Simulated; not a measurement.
Timings for C3H9GaO2: PBE, CCSD(T) and more

C3H9GaO2 (SMILES C[CH](C)[Ga]([OH])[OH]) has 15 atoms, and is taken here as neutral and with spin multiplicity 1. A run at the CCSD(T)/def2-TZVPP level (329 basis functions) took 10 s, on one NVIDIA H100 GPU and 2 threads of an AMD EPYC 7R13 (Zen 3). Every run below took under a minute.

Neighbour distances include: Ga–O 1.79 Å, Ga–C 1.97 Å, C–C 1.52 to 1.53 Å, O–H 0.96 Å. Single points, run with an electronic-structure code. Hardware for each run: one NVIDIA H100 GPU and 2 threads of an AMD EPYC 7R13 (Zen 3).

Method     Basis                       Energy (hartree)  Correlation energy (hartree)  HOMO–LUMO gap (eV)  Dipole (D)  Wall time  Notes
PBE-D4     def2-TZVPP (329 functions)  −2194.61209       –                             5.38                2.16        3.3 s      also forces
r²SCAN-D4  def2-TZVPP (329 functions)  −2195.06824       –                             6.01                2.24        2.5 s      also forces
PBE0-D4    def2-TZVPP (329 functions)  −2194.67009       –                             7.52                –           1.8 s
ωB97M-V    def2-TZVPP (329 functions)  −2195.00298       –                             11.34               2.29        6.0 s      also forces
ωB97X-V    def2-TZVPP (329 functions)  −2194.96255       –                             11.77               –           5.0 s
B2PLYP     def2-TZVPP (329 functions)  −2194.64981       –                             –                   –           2.3 s      14 frozen orbitals
MP2        def2-QZVPP (644 functions)  −2193.61981       −1.56843                      –                   –           8.0 s      14 frozen orbitals
CCSD(T)    def2-TZVPP (329 functions)  −2193.32459       −1.32664                      –                   –           10 s       14 frozen orbitals

No ratio to PBE-D4/def2-TZVPP is drawn for the higher levels, because of different settings or a GPU on a shared host.

Another geometry was used too. Neighbour distances include: Ga–O 1.79 Å, Ga–C 1.98 Å, C–C 1.52 to 1.53 Å, O–H 0.96 Å. Single points, run with an electronic-structure code. Settings: def2-TZVPP (329 functions). Each one ran with 4 threads of an Arm Neoverse V2.

Method   Energy (hartree)  Correlation energy (hartree)  HOMO–LUMO gap (eV)  Wall time  Notes
BLYP-D4  −2195.21613       –                             5.06                4.2 s
RPA@PBE  −2193.88333       −1.97345                      –                   18 s       14 frozen orbitals

On like hardware and at like settings, RPA@PBE took about 4.3 times as long as BLYP-D4.

The CCSD(T)/def2-TZVPP run was launched with:
    dft run in.yaml --threads 2 --pin off --events-out ev --progress --plain --max-ram 22528MiB --backend cuda --devices 0, --max-vram 18GiB

Times are wall-clock times, each measured once on a shared host, where other jobs can slow it. Other jobs may have used the GPU too. The program was a development build of December 2026, and later builds may differ in speed. Unless noted, its times include a search for a lower state from other starts. Results belong to these settings; their convergence is not shown here.
